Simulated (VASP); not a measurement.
# What PBE and r²SCAN cost for UMn2

The system is a crystal of composition UMn2. A run at the r²SCAN level (6 atoms, 6×6×6 k mesh) needed 39 min in VASP, with 1 MPI rank on an AMD EPYC 7R13 (Zen 3).

Cell: 6 atoms, space group Fd-3m, edges of 4.983 Å, angles of 120°, 119.9° and 90°, 14.59 Å³ per atom. Single points with forces and stress, computed with VASP 6.6.1. Settings: plane waves to 500 eV with PAW (Mn_pv, U); an 8×8×8 k mesh.
- LDA (spin-polarised; also populations and fields on a grid): 11 min with 4 MPI ranks on an AMD EPYC 7R13 (Zen 3); no gap, pressure −18.4 GPa, largest force 0.021 eV/Å
- PBE (no spin polarisation): 20 min with 1 MPI rank on an AMD EPYC 7R13 (Zen 3); no gap, pressure −5.4 GPa, largest force 0.016 eV/Å

No ratio is drawn from the two times, since the runs differ in hardware and settings. A busy host probably lengthened the run of LDA.

Another cell: 6 atoms, space group Fd-3m, edges of 5.141 Å, angles of 60°, 16.01 Å³ per atom. Single point with populations, computed with VASP 6.6.1. Settings: plane waves to 800 eV with PAW (Mn_pv, U); a 6×6×6 k mesh; spin-polarised. r²SCAN took 39 min with 1 MPI rank on an AMD EPYC 7R13 (Zen 3). Result: no gap, pressure 1.1 GPa, net moment 5.60 μB.

The time of r²SCAN includes a first step with PBE, which took 12 min.

Each step of the r²SCAN run was launched with `mpirun -np 1 vasp_std > vasp.out`.

Times are wall-clock times, each measured once on a shared host, where other jobs can slow it. Some runs may not have reached the lowest state. The results hold for the settings shown, and need not be converged.
